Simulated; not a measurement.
# The cost of calculations on AlGeNH4O

AlGeNH4O (SMILES [OH][GeH]1[NH][AlH]1) has 8 atoms, and is taken here as neutral and with spin multiplicity 1. A run at the CCSD(T)/def2-TZVPP level (208 basis functions) took 2.2 min, on 2 threads of an Arm Neoverse V2. Every run below took under five minutes.

Neighbour distances include: Al–Ge 2.36 Å, Ge–O 1.79 Å, Ge–N 1.90 Å, Al–N 1.76 Å. Single points, computed with an electronic-structure code. Hardware for each run: 2 threads of an Arm Neoverse V2.

| Method | Basis | Energy (hartree) | Correlation energy (hartree) | HOMO–LUMO gap (eV) | Dipole (D) | Wall time | Notes |
| --- | --- | --- | --- | --- | --- | --- | --- |
| BLYP-D4 | def2-TZVPP (208 functions) | −2451.95103 | – | 3.56 | – | 2.5 s |  |
| revPBE-D4 | def2-TZVPP (208 functions) | −2451.66765 | – | 3.59 | – | 2.6 s |  |
| B97M-V | def2-TZVPP (208 functions) | −2451.43049 | – | 3.98 | – | 12 s |  |
| r²SCAN-D4 | def2-TZVPP (208 functions) | −2451.80677 | – | 4.02 | 2.27 | 6.5 s | also forces |
| HSE06-D4 | def2-TZVPP (208 functions) | −2451.37762 | – | 4.56 | – | 3.8 s |  |
| PBE0-D4 | def2-TZVPP (208 functions) | −2451.38935 | – | 5.32 | – | 3.7 s |  |
| r²SCAN0-D4 | def2-TZVPP (208 functions) | −2451.75975 | – | 5.60 | – | 7.0 s |  |
| PBE-QIDH | def2-TZVPP (208 functions) | −2450.95098 | – | – | – | 7.5 s | 16 frozen orbitals |
| MP2 | def2-QZVPP (393 functions) | −2450.15165 | −1.08613 | – | – | 25 s | 16 frozen orbitals |
| RPA@PBE | def2-TZVPP (208 functions) | −2450.17554 | −1.23539 | – | – | 7.0 s | 16 frozen orbitals |
| CCSD(T) | def2-TZVPP (208 functions) | −2449.84003 | −0.82992 | – | – | 2.2 min | 16 frozen orbitals |

On like hardware and at like settings, PBE-QIDH/def2-TZVPP took about 2.9 times as long as BLYP-D4/def2-TZVPP, RPA@PBE/def2-TZVPP about 2.7 times and CCSD(T)/def2-TZVPP about 51 times. No ratio to BLYP-D4/def2-TZVPP is drawn for r²SCAN-D4/def2-TZVPP or MP2/def2-QZVPP, since the runs differ in settings.

The CCSD(T)/def2-TZVPP run was launched with `dft run in.yaml --threads 2 --pin off --events-out ev --progress --plain --max-ram 4352MiB`.

Each time is the wall time of a single run on a shared host, where other jobs can slow it. The times of the program are those of a development build of December 2026. Unless noted, its times include a search for a lower state from other starts. Results belong to these settings; their convergence is not shown here.
